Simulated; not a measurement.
# Be2SO: results and run times by method

The system is a crystal of composition Be2SO. A run at the G₀W₀@PBE level (4 atoms, 4×4×4 k mesh) took 2.3 min, on 2 threads of an Arm Neoverse V2. Every run below took under five minutes.

Cell: 4 atoms, space group P-4m2, edges of 3.104, 3.104 and 4.280 Å, angles of 90°, 10.31 Å³ per atom. Single points, computed with an electronic-structure code. Settings: no spin polarisation.

| Method | Basis | k mesh | Gap (eV) | Pressure (GPa) | Largest force (eV/Å) | Wall time | Hardware | Notes |
| --- | --- | --- | --- | --- | --- | --- | --- | --- |
| PBE | PAW, 420 eV | 8×8×6 | 1.68 | 1.6 | 0.004 | 2.0 s | 2 threads, Arm Neoverse V2 | also forces, stress and bands on a path |
| r²SCAN | PAW, 500 eV | 6×6×6 | 2.15 | 0.1 | 0.004 | 2.6 s | 2 threads, Arm Neoverse V2 | also forces and stress |
| HSE06 | PAW, 420 eV | 4×4×4 | 2.71 | −0.8 | 0.022 | 10 s | 4 threads, Arm Neoverse V1 | also forces, stress and bands on a path |
| G₀W₀@HSE06 | PAW, 420 eV | 4×4×4 | 3.73 | – | – | 73 s | 2 threads, Arm Neoverse V2 | 155 empty bands; screening to 140 eV; contour deformation |
| G₀W₀@LDA | PAW, 420 eV | 4×4×4 | 3.18 | – | – | 32 s | 2 threads, Arm Neoverse V2 | 155 empty bands; screening to 140 eV; contour deformation |
| G₀W₀@PBE | PAW, 420 eV | 4×4×4 | 3.33 | – | – | 2.3 min | 2 threads, Arm Neoverse V2 | 284 empty bands; screening to 210 eV; contour deformation |

No ratio to PBE is drawn for the higher levels, since the runs differ in hardware or settings. The 3.73 eV of G₀W₀@HSE06 is a quasiparticle gap; its starting point has 2.71 eV.

The G₀W₀@PBE run was launched with `dft run input.yaml --threads 2 --pin off --max-ram 3686MiB --backend cpu --events-out ev --progress --plain --runs-dir out`.

Times are wall-clock times, each measured once on a shared host, where other jobs can slow it. The times of the program are those of a development build of December 2026. Gaps are read on the k mesh, which can miss the band edges. The results hold for the settings shown, and need not be converged.
